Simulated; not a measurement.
What PBE and r²SCAN cost for MoInSbO6

The system is a crystal of composition MoInSbO6. A relaxation of cell and atoms at the r²SCAN level (18 atoms, 4×4×2 k mesh) took 2.1 min, on 8 threads of an Intel Xeon at 2.5 GHz (Skylake/Cascade Lake). Every run below took under five minutes.

Starting cell: 18 atoms, space group P2_12_12, edges of 5.163, 5.355 and 9.007 Å, angles of 90°, 13.84 Å³ per atom. Relaxations of cell and atoms, run with an electronic-structure code. Settings: a 4×4×2 k mesh; no spin polarisation.

Method      Basis        Relaxed volume (Å³/atom)  Gap (eV)  Wall time  Hardware
PBE-D3(BJ)  PAW, 420 eV  13.99                     2.44      3.4 min    4 threads, AMD EPYC (Zen 3)
PBEsol      PAW, 420 eV  13.74                     2.43      2.0 min    4 threads, AMD EPYC (Zen 3)
r²SCAN      PAW, 500 eV  14.09                     2.90      2.1 min    8 threads, Intel Xeon at 2.5 GHz (Skylake/Cascade Lake)

No ratio to PBE-D3(BJ) is drawn for r²SCAN, since the runs differ in hardware and settings.

The r²SCAN run was launched with:
    dft run input.yaml --threads 8 --pin off --max-ram 20480MiB --backend cpu --events-out ev --progress --plain --runs-dir out

Each time is the wall time of a single run on a host shared with other jobs, which makes it rough. The program was a development build of December 2026, and later builds may differ in speed. Gaps are read on the k mesh, which can miss the band edges. The results hold for the settings shown, and need not be converged.
